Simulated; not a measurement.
# What r²SCAN and CCSD(T) cost for C7H10O

C7H10O (SMILES C=CC(=CC)C(=C)O) has 18 atoms, and is taken here as neutral and with spin multiplicity 1. A run at the CCSD(T)/def2-SVP level (162 basis functions) took 75 s, on 2 threads of an Intel Xeon at 2.7 GHz.

Neighbour distances: C–O 1.36 Å, C–C 1.35 to 1.49 Å, O–H 0.97 Å, C–H 1.09 to 1.11 Å. Single points, computed with an electronic-structure code. Each run used 2 threads of an Intel Xeon at 2.7 GHz.
- MP2 (def2-TZVPP, 388 functions; 8 frozen orbitals): 23 s; energy −347.20980 hartree, correlation energy −1.38234 hartree
- CCSD(T) (def2-SVP, 162 functions; 8 frozen orbitals): 75 s; energy −346.68391 hartree, correlation energy −1.24482 hartree

No ratio is drawn from the two times, since the runs differ in settings.

Another geometry was used too. Neighbour distances: C–O 1.36 Å, C–C 1.33 to 1.49 Å, O–H 0.97 Å, C–H 1.07 to 1.09 Å. Single point, run with an electronic-structure code. Settings: def2-SVP (162 functions); no search from other starts. r²SCAN-D4 took 2.7 s on 2 threads of an Intel Xeon at 2.7 GHz. Result: energy −347.46274 hartree, HOMO–LUMO gap 3.98 eV.

The CCSD(T)/def2-SVP run was launched with `dft run input.yaml --threads 2 --pin off --max-ram 5220MiB --events-out events.jsonl --progress --plain --runs-dir runs`.

Each time is the wall time of a single run on a shared host, where other jobs can slow it. The times of the program are those of a development build of December 2026. Unless noted, its times include a search for a lower state from other starts. Results belong to these settings; their convergence is not shown here.
